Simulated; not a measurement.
# Si2H2: results and run times by method

Si2H2 has 4 atoms, and is taken here as neutral and with spin multiplicity 3, which need not be its ground state. A run at the CCSDT(Q)/cc-pVTZ level (96 basis functions) finished in 16 s, on one NVIDIA H100 GPU and 2 threads of an AMD EPYC 7R13 (Zen 3).

Neighbour distances: Si–Si 2.19 Å, Si–H 1.49 Å. Single points, run with an electronic-structure code.

| Method | Basis | Energy (hartree) | Correlation energy (hartree) | Wall time | Hardware | Notes |
| --- | --- | --- | --- | --- | --- | --- |
| PBE | cc-pVTZ (96 functions) | −579.78538 | – | 3.2 s | 1 × NVIDIA H100 + 2 threads, AMD EPYC 7R13 (Zen 3) | unrestricted |
| r²SCAN | cc-pVTZ (96 functions) | −580.03049 | – | 7.0 s | 1 × NVIDIA H100 + 2 threads, AMD EPYC 7R13 (Zen 3) | unrestricted |
| HF | cc-pVTZ (96 functions) | −578.95286 | – | 2.5 s | 1 thread, AMD EPYC 7R13 (Zen 3) | unrestricted |
| B3LYP | cc-pVTZ (96 functions) | −580.12600 | – | 3.4 s | 1 × NVIDIA H100 + 2 threads, AMD EPYC 7R13 (Zen 3) | unrestricted |
| PBE0 | cc-pVTZ (96 functions) | −579.84066 | – | 4.2 s | 1 × NVIDIA H100 + 2 threads, AMD EPYC 7R13 (Zen 3) | unrestricted |
| ωB97M-V | cc-pVTZ (96 functions) | −580.03497 | – | 4.4 s | 1 × NVIDIA H100 + 2 threads, AMD EPYC 7R13 (Zen 3) | unrestricted |
| B2PLYP | cc-pVTZ (96 functions) | −579.83888 | – | 5.0 s | 1 × NVIDIA H100 + 2 threads, AMD EPYC 7R13 (Zen 3) | 10 frozen orbitals; unrestricted |
| RPA@PBE | cc-pVTZ (96 functions) | −579.32500 | −0.39654 | 8.0 s | 1 × NVIDIA H100 + 2 threads, AMD EPYC 7R13 (Zen 3) | 10 frozen orbitals; unrestricted |
| CCSD(T) | cc-pVTZ (96 functions) | −579.18495 | −0.23207 | 2.3 s | 1 × NVIDIA H100 + 2 threads, AMD EPYC 7R13 (Zen 3) | 10 frozen orbitals; unrestricted |
| CCSD(T) | def2-QZVPP (200 functions) | −579.20628 | −0.24446 | 4.1 s | 1 × NVIDIA H100 + 2 threads, AMD EPYC 7R13 (Zen 3) | 10 frozen orbitals; unrestricted |
| CCSDT(Q) | cc-pVTZ (96 functions) | −579.18722 | −0.23434 | 16 s | 1 × NVIDIA H100 + 2 threads, AMD EPYC 7R13 (Zen 3) | 10 frozen orbitals; unrestricted |
| CCSDTQ | 6-31G (30 functions) | −578.94167 | −0.10273 | 25 s | 1 × NVIDIA H100 + 2 threads, AMD EPYC 7R13 (Zen 3) | 10 frozen orbitals; unrestricted |
| full CI | 6-31G (30 functions) | −578.94168 | – | 30 s | 1 × NVIDIA H100 + 2 threads, AMD EPYC 7R13 (Zen 3) | 10 frozen orbitals; restricted open-shell |

No ratio to PBE/cc-pVTZ is drawn for the higher levels, because of different settings or searches for a lower state. CCSDT(Q)/cc-pVTZ lies 2.27 millihartree below CCSD(T)/cc-pVTZ.

The CCSDT(Q)/cc-pVTZ run was launched with `dft run in.yaml --threads 2 --pin off --events-out ev --progress --plain --max-ram 24576MiB --backend cuda --devices 0, --max-vram 18GiB`.

Times are wall-clock times, each measured once on a shared host, where other jobs can slow it. Other jobs may have used the GPU too. The program was a development build of December 2026, and later builds may differ in speed. Unless noted, its times include a search for a lower state from other starts. The results hold for the settings shown, and need not be converged.
